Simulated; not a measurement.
# Si2O5: results and run times by method

Si2O5 has 7 atoms, and is taken here with a charge of −1 and with spin multiplicity 2. A run at the CCSD(T)/def2-SVPD level (163 basis functions) took 2.7 min, on 4 threads of an Intel Xeon Platinum 8488C (Sapphire Rapids), building on an earlier run. Every run below took under five minutes.

Neighbour distances: Si–O 1.58 to 1.66 Å. Single points, run with an electronic-structure code. Settings: unrestricted; no search from other starts. Each run used 4 threads of an Intel Xeon Platinum 8488C (Sapphire Rapids).

| Method | Basis | Energy (hartree) | Correlation energy (hartree) | Wall time | Notes |
| --- | --- | --- | --- | --- | --- |
| PBE-D4 | def2-TZVPD (286 functions) | −954.89047 | – | 3.8 s | started from an earlier run |
| r²SCAN-D4 | def2-TZVPD (286 functions) | −955.32071 | – | 7.0 s | started from an earlier run |
| HF | 6-31G (71 functions) | −951.98454 | – | 0.80 s |  |
| HSE06-D4 | def2-TZVPD (286 functions) | −954.85300 | – | 9.0 s | started from an earlier run |
| PBE0-D4 | def2-TZVPD (286 functions) | −954.87984 | – | 9.0 s | started from an earlier run |
| ωB97M-V | def2-TZVPD (286 functions) | −955.38299 | – | 90 s | started from an earlier run |
| MP2 | def2-TZVPD (286 functions) | −953.91802 | −1.36544 | 15 s | 15 frozen orbitals; started from an earlier run |
| RPA@PBE | def2-TZVPD (286 functions) | −954.56886 | −2.19057 | 9.5 s | 15 frozen orbitals; started from an earlier run |
| CCSD(T) | def2-SVPD (163 functions) | −953.05799 | −1.18355 | 2.7 min | 15 frozen orbitals; started from an earlier run |

No ratio to PBE-D4/def2-TZVPD is drawn for the higher levels, because of different settings or a start from an earlier run. The T1 diagnostic reaches 0.056, so coupled cluster is less dependable here than usual.

The CCSD(T)/def2-SVPD run was launched with `dft run in.yaml --threads 4 --pin off --events-out ev --progress --plain --max-ram 4787MiB`.

Each time is the wall time of a single run on a host shared with other jobs, which makes it rough. The times of the program are those of a development build of December 2026. Results belong to these settings; their convergence is not shown here.
